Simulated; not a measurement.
# B2Si63: results and run times by method

The system is a supercell of composition B2Si63. A relaxation of the atoms at the r²SCAN level (65 atoms, 2×2×2 shifted k mesh) needed 8.1 min, on 8 threads of an Intel Xeon at 2.5 GHz (Skylake/Cascade Lake).

Starting cell: 65 atoms, edges of 10.862 Å, angles of 90°, 19.72 Å³ per atom. Relaxations of the atoms, run with an electronic-structure code. Settings: a 2×2×2 shifted k mesh; no spin polarisation. Each one ran with 8 threads of an Intel Xeon at 2.5 GHz (Skylake/Cascade Lake).
- PBE (plane waves to 420 eV with PAW): 4.2 min; gap 1.11 eV
- r²SCAN (plane waves to 500 eV with PAW): 8.1 min; gap 1.33 eV

No ratio is drawn from the two times, since the runs differ in settings.

The r²SCAN run was launched with `dft run input.yaml --threads 8 --pin off --max-ram 24576MiB --backend cpu --events-out ev --progress --plain --runs-dir out`.

Times are wall-clock times, each measured once on a shared host, where other jobs can slow it. The times of the program are those of a development build of December 2026. Gaps lie between the cell's highest filled and lowest empty level on the k mesh. Results belong to these settings; their convergence is not shown here.
